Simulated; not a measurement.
# What HF and r²SCAN cost for SnSi2H5

SnSi2H5 (SMILES [H].[H].[SiH][Sn][SiH2]) has 8 atoms, and is taken here as neutral and with spin multiplicity 2. A run at the r²SCAN-D4/def2-SVP level (87 basis functions) took 4.8 s, on 2 threads of an Arm Neoverse V2.

Neighbour distances: Sn–Si 2.67 to 2.74 Å, Si–H 1.47 to 1.49 Å. No bond of normal length joins SnSi2H3, H and H, which come within 2.25 Å. Single points, run with an electronic-structure code. Settings: unrestricted. Hardware for each run: 2 threads of an Arm Neoverse V2.
- r²SCAN-D4 (def2-SVP, 87 functions; no search from other starts; core potential): 4.8 s; energy −795.92318 hartree
- HF (STO-3G, 50 functions): 5.4 s; energy −6537.05506 hartree

No ratio is drawn from the two times, since the runs differ in settings. ⟨S²⟩ of the unrestricted determinant reaches 1.74, against 0.75 for a pure spin state.

The r²SCAN-D4/def2-SVP run was launched with `dft run input.yaml --threads 2 --pin off --max-ram 4350MiB --events-out events.jsonl --progress --plain --runs-dir runs`.

Times are wall-clock times, each measured once on a shared host, where other jobs can slow it. The program was a development build of December 2026, and later builds may differ in speed. Unless noted, its times include a search for a lower state from other starts. Results belong to these settings; their convergence is not shown here.
